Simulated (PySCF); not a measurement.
# C4H11NP at 2 levels of theory: results, times and hardware

C4H11NP (SMILES CC1N[P+]1(C)C) has 17 atoms, and is taken here with a charge of +1 and with spin multiplicity 1. A run at the B3LYP-D3(BJ)/def2-TZVP level (258 basis functions) needed 46 s in PySCF, on 1 thread of an AMD EPYC. Every run below took under five minutes.

Neighbour distances include: P–N 1.66 Å, C–P 1.79 to 1.80 Å, C–N 1.48 Å, C–C 1.50 Å. Single points, computed with PySCF 2.14.0 (with in-house routines). Settings: def2-TZVP (258 functions); density fitting. Each one ran with 1 thread of an AMD EPYC.
- B3LYP-D3(BJ) (continuum solvent, methanol): 46 s; energy −555.12391 hartree, HOMO–LUMO gap 7.07 eV
- M06: 1.8 min; energy −554.80364 hartree, HOMO–LUMO gap 7.37 eV

No cost ratio is given, since the runs differ in settings.

Each time is the wall time of a single run on a shared host, where other jobs can slow it. The results hold for the settings shown, and need not be converged.
